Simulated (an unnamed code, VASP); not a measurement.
AuSi53 at 3 levels of theory: results, times and hardware

The system is a supercell of composition AuSi53 with a charge of −1 per cell. A run at the HSE06 level (54 atoms, 1×1×1 shifted k mesh) took 28 s in the unnamed code, on one NVIDIA H100 GPU and 4 threads of an AMD EPYC 7R13 (Zen 3), building on an earlier run.

Cell: 54 atoms, edges of 11.603 Å, angles of 60°, 20.46 Å³ per atom. Single points with forces, computed with the unnamed code. Settings: spin-polarised; total moment held. Each run used one NVIDIA H100 GPU and 4 threads of an AMD EPYC 7R13 (Zen 3).

Method  Basis                         k mesh         Gap (eV)  Largest force (eV/Å)  Net moment (μB)  Wall time  Notes
r²SCAN  PAW (an earlier set), 500 eV  2×2×2 shifted  none      0.052                 2.00             5.6 s
HSE06   PAW (an earlier set), 420 eV  1×1×1 shifted  –         0.600                 –                28 s       started from an earlier run; also populations, field gradients and analysis of states

No cost ratio is given, since the runs differ in settings. At one k point in this cell, the results of HSE06 may be off.

Another structure of this composition: 54 atoms, edges of 11.604 Å, angles of 60°, 20.46 Å³ per atom. Single point with forces and stress, run with VASP 6.6.1. Settings: plane waves to 400 eV with PAW (Au, Si); a 2×2×2 k mesh; no spin polarisation; PBE with 1 MPI rank on an AMD EPYC (Zen 5). Result: no gap, largest force 0.012 eV/Å.

Each time is the wall time of a single run on a shared host, where other jobs can slow it. Other jobs may have used the GPU too. The unnamed code was a development build of December 2026, and later builds may differ in speed. With spin, its times can include a search for a lower state. The results hold for the settings shown, and need not be converged.
